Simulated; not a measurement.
# Timings for CdO2: PBE, PBE0 and more

CdO2 has 3 atoms, and is taken here as neutral and with spin multiplicity 1. A run at the PBE0-D4/def2-TZVP level (102 basis functions) needed 3.3 s, on 4 threads of an Arm Neoverse V1, building on an earlier run. Every run below took under a minute.

Neighbour distances: Cd–O 1.90 Å. Single points, run with an electronic-structure code. Settings: def2-TZVP (102 functions); no search from other starts; core potential; started from an earlier run. Hardware for each run: 4 threads of an Arm Neoverse V1.

| Method | Energy (hartree) | HOMO–LUMO gap (eV) | Wall time | Notes |
| --- | --- | --- | --- | --- |
| PBE-D4 | −317.92308 | – | 1.7 s | also forces |
| r²SCAN-D4 | −318.03500 | – | 6.5 s |  |
| CAM-B3LYP-D4 | −317.92920 | 3.50 | 3.8 s |  |
| PBE0-D4 | −317.85331 | 1.80 | 3.3 s |  |
| ωB97M-V | −317.89291 | 4.95 | 19 s |  |

No ratio to PBE-D4 is drawn for the higher levels, since the runs differ in settings.

The PBE0-D4 run was launched with `dft run in.yaml --threads 4 --pin off --events-out ev --progress --plain --max-ram 3916MiB`.

Each time is the wall time of a single run on a host shared with other jobs, which makes it rough. The program was a development build of December 2026, and later builds may differ in speed. Results belong to these settings; their convergence is not shown here.
